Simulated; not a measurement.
# How long does PBE0 take for Zn4Se4?

Zn4Se4 has 8 atoms, and is taken here with a charge of −1 and with spin multiplicity 2. A run at the PBE0-D4/def2-SVP level (252 basis functions) finished in 48 s, on 4 threads of an Arm Neoverse V1. Every run below took under five minutes.

Neighbour distances: Zn–Se 2.48 Å, Zn–Zn 2.75 Å. Single points, computed with an electronic-structure code. Settings: def2-SVP (252 functions); unrestricted; no search from other starts. Each one ran with 4 threads of an Arm Neoverse V1.
- PBE-D4 (started from an earlier run): 17 s; energy −16719.51430 hartree
- PBE0-D4: 48 s; energy −16719.92870 hartree
- r²SCAN0-D4 (started from an earlier run): 83 s; energy −16721.80869 hartree

No ratio to PBE-D4 is drawn for PBE0-D4 or r²SCAN0-D4, because of different settings or a start from an earlier run. The highest filled level lies above zero in at least one run, where the extra charge is then held only by the finite basis.

The PBE0-D4 run was launched with `dft run in.yaml --threads 4 --pin off --events-out ev --progress --plain --max-ram 6963MiB`.

Each time is the wall time of a single run on a shared host, where other jobs can slow it. The times of the program are those of a development build of December 2026. The results hold for the settings shown, and need not be converged.
